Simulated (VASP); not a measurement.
K2Ag3In2: results and run times by method

The system is a crystal of composition K2Ag3In2. A run at the r²SCAN level (7 atoms, 6×6×6 k mesh) took 13 min in VASP, with 1 MPI rank on an Intel Xeon.

Cell: 7 atoms, space group P6/mmm, edges of 5.729, 5.729 and 6.416 Å, angles of 90°, 90° and 120°, 26.05 Å³ per atom. Single points with forces and stress, run with VASP 6.6.1. Settings: a 6×6×6 k mesh; no spin polarisation.

Method  Basis                         Gap (eV)  Pressure (GPa)  Largest force (eV/Å)  Wall time  Hardware
PBE     PAW (Ag, In_d, K_sv), 520 eV  none      0.0             0.004                 9.0 min    1 MPI rank, Intel Xeon Platinum 8488C (Sapphire Rapids)
r²SCAN  PAW (Ag, In_d, K_sv), 550 eV  none      −1.6            0.136                 13 min     1 MPI rank, Intel Xeon

No ratio is drawn from the two times, since the runs differ in hardware and settings. The time of r²SCAN includes a first step with PBE, which took 3.8 min.

Each step of the r²SCAN run was launched with:
    mpirun -np 1 vasp_std > vasp.out

Each time is the wall time of a single run on a host shared with other jobs, which makes it rough. The results hold for the settings shown, and need not be converged.
